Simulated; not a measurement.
# The cost of calculations on BSi2H7O3

BSi2H7O3 (SMILES BO[SiH](O)O[SiH3]) has 13 atoms, and is taken here as neutral and with spin multiplicity 1. A run at the r²SCAN-D4/def2-SVP level (127 basis functions) finished in 2.1 s, on 2 threads of an Intel Xeon Platinum 8375C (Ice Lake). Every run below took under ten seconds.

Neighbour distances include: Si–O 1.61 to 1.62 Å, B–O 1.31 Å, Si–H 1.45 to 1.46 Å, O–H 0.95 Å. Single points, run with an electronic-structure code. Each one ran with 2 threads of an Intel Xeon Platinum 8375C (Ice Lake).

| Method | Basis | Energy (hartree) | HOMO–LUMO gap (eV) | Wall time | Notes |
| --- | --- | --- | --- | --- | --- |
| r²SCAN-D4 | def2-SVP (127 functions) | −833.34565 | 6.04 | 2.1 s | no search from other starts |
| HF | STO-3G (45 functions) | −821.32013 | – | 0.59 s |  |

No cost ratio is given, since the runs differ in settings.

The r²SCAN-D4/def2-SVP run was launched with `dft run input.yaml --threads 2 --pin off --max-ram 6090MiB --events-out events.jsonl --progress --plain --runs-dir runs`.

Each time is the wall time of a single run on a shared host, where other jobs can slow it. The times of the program are those of a development build of December 2026. Unless noted, its times include a search for a lower state from other starts. Results belong to these settings; their convergence is not shown here.
